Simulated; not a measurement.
# Timings for SiH3O2: PBE, CCSD(T) and more

SiH3O2 (SMILES [O-][SiH2]O) has 6 atoms, and is taken here with a charge of −1 and with spin multiplicity 1. A run at the CCSD(T)/def2-TZVPPD level (179 basis functions) took 33 s, on 2 threads of an Arm Neoverse V2. Every run below took under a minute.

Neighbour distances: Si–O 1.55 to 1.70 Å, Si–H 1.53 Å, O–H 0.96 Å. Single points, run with an electronic-structure code. Settings: def2-TZVPPD (179 functions). Each one ran with 2 threads of an Arm Neoverse V2.

| Method | Energy (hartree) | Correlation energy (hartree) | HOMO–LUMO gap (eV) | Wall time | Notes |
| --- | --- | --- | --- | --- | --- |
| PBE-D4 | −441.63646 | – | – | 1.4 s |  |
| r²SCAN-D4 | −441.84425 | – | – | 3.0 s |  |
| B3LYP-D4 | −441.97700 | – | – | 2.3 s |  |
| PBE0-D4 | −441.65799 | – | 5.21 | 2.0 s |  |
| ωB97M-V | −441.87658 | – | – | 6.5 s |  |
| CCSD(T) | −441.24698 | −0.66864 | – | 33 s | 7 frozen orbitals |

At the same numerical settings on the same kind of machine, r²SCAN-D4 took about 2.2 times as long as PBE-D4, ωB97M-V about 4.8 times and CCSD(T) about 24 times.

The CCSD(T) run was launched with `dft run in.yaml --threads 2 --pin off --events-out ev --progress --plain --max-ram 4352MiB`.

Each time is the wall time of a single run on a shared host, where other jobs can slow it. The times of the program are those of a development build of December 2026. Unless noted, its times include a search for a lower state from other starts. Results belong to these settings; their convergence is not shown here.
